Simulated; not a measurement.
# AlNH4OF2 at 12 levels of theory: results, times and hardware

AlNH4OF2 has 9 atoms, and is taken here as neutral and with spin multiplicity 1. A run at the CCSD(T)/def2-TZVPP level (222 basis functions) needed 2.0 min, on 4 threads of an Arm Neoverse V1.

Neighbour distances include: Al–F 1.65 to 1.66 Å, Al–O 1.96 Å, Al–N 1.79 Å, O–H 0.96 to 0.97 Å. The geometry need not be a minimum. Single points, run with an electronic-structure code. Each one ran with 4 threads of an Arm Neoverse V1.

| Method | Basis | Energy (hartree) | Correlation energy (hartree) | HOMO–LUMO gap (eV) | Wall time | Notes |
| --- | --- | --- | --- | --- | --- | --- |
| LDA | def2-TZVPP (222 functions) | −571.57173 | – | – | 1.0 s |  |
| PBE-D4 | def2-TZVPP (222 functions) | −574.42169 | – | – | 1.7 s |  |
| B97M-V | def2-TZVPP (222 functions) | −574.73092 | – | – | 7.0 s |  |
| r²SCAN-D4 | def2-TZVPP (222 functions) | −574.72551 | – | – | 3.4 s |  |
| HF | STO-3G (33 functions) | −565.12885 | – | – | 0.10 s |  |
| B3LYP-D4 | def2-TZVPP (222 functions) | −574.93301 | – | – | 2.2 s |  |
| PBE0-D4 | def2-TZVPP (222 functions) | −574.44865 | – | 7.05 | 2.2 s |  |
| ωB97M-V | def2-TZVPP (222 functions) | −574.78991 | – | – | 7.0 s |  |
| PBE-QIDH | def2-TZVPP (222 functions) | −574.32623 | – | – | 4.3 s | 9 frozen orbitals |
| MP2 | def2-QZVPP (418 functions) | −574.01182 | −1.14918 | – | 15 s | 9 frozen orbitals |
| RPA@PBE | def2-TZVPP (222 functions) | −574.38565 | −1.60490 | – | 4.5 s | 9 frozen orbitals |
| CCSD(T) | def2-TZVPP (222 functions) | −573.94010 | −1.10195 | – | 2.0 min | 9 frozen orbitals |

At the same numerical settings on the same kind of machine, PBE-QIDH/def2-TZVPP took about 2.6 times as long as PBE-D4/def2-TZVPP, RPA@PBE/def2-TZVPP about 2.7 times and CCSD(T)/def2-TZVPP about 73 times. No ratio to PBE-D4/def2-TZVPP is drawn for MP2/def2-QZVPP, since the runs differ in settings.

The CCSD(T)/def2-TZVPP run was launched with `dft run in.yaml --threads 4 --pin off --events-out ev --progress --plain --max-ram 9574MiB`.

Each time is the wall time of a single run on a shared host, where other jobs can slow it. The program was a development build of December 2026, and later builds may differ in speed. Unless noted, its times include a search for a lower state from other starts. Results belong to these settings; their convergence is not shown here.
